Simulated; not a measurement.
# What r²SCAN and CCSD(T) cost for C5H6N2O2

C5H6N2O2 (SMILES Cc1cnc(OC=O)[nH]1) has 15 atoms, and is taken here as neutral and with spin multiplicity 1. A run at the CCSD(T)/def2-SVP level (156 basis functions) took 68 s, on 4 threads of an Arm Neoverse V1. Every run below took under five minutes.

Neighbour distances include: C–O 1.21 to 1.37 Å, C–N 1.30 to 1.39 Å, C–C 1.38 to 1.49 Å, N–H 1.02 Å. Single points, run with an electronic-structure code. Each one ran with 4 threads of an Arm Neoverse V1.
- MP2 (def2-TZVPP, 363 functions; 9 frozen orbitals): 12 s; energy −453.28863 hartree, correlation energy −1.65759 hartree
- CCSD(T) (def2-SVP, 156 functions; 9 frozen orbitals): 68 s; energy −452.54539 hartree, correlation energy −1.43355 hartree

No ratio is drawn from the two times, since the runs differ in settings.

Another geometry was used too. Neighbour distances include: C–O 1.20 to 1.36 Å, C–N 1.30 to 1.37 Å, C–C 1.37 to 1.48 Å, N–H 1.01 Å. Single point, run with an electronic-structure code. Settings: def2-SVP (156 functions); no search from other starts. r²SCAN-D4 took 2.2 s on 4 threads of an Arm Neoverse V1. Result: energy −453.52209 hartree.

The CCSD(T)/def2-SVP run was launched with `dft run input.yaml --threads 4 --pin off --max-ram 7830MiB --events-out events.jsonl --progress --plain --runs-dir runs`.

Times are wall-clock times, each measured once on a host shared with other jobs, which makes it rough. The program was a development build of December 2026, and later builds may differ in speed. Unless noted, its times include a search for a lower state from other starts. Results belong to these settings; their convergence is not shown here.
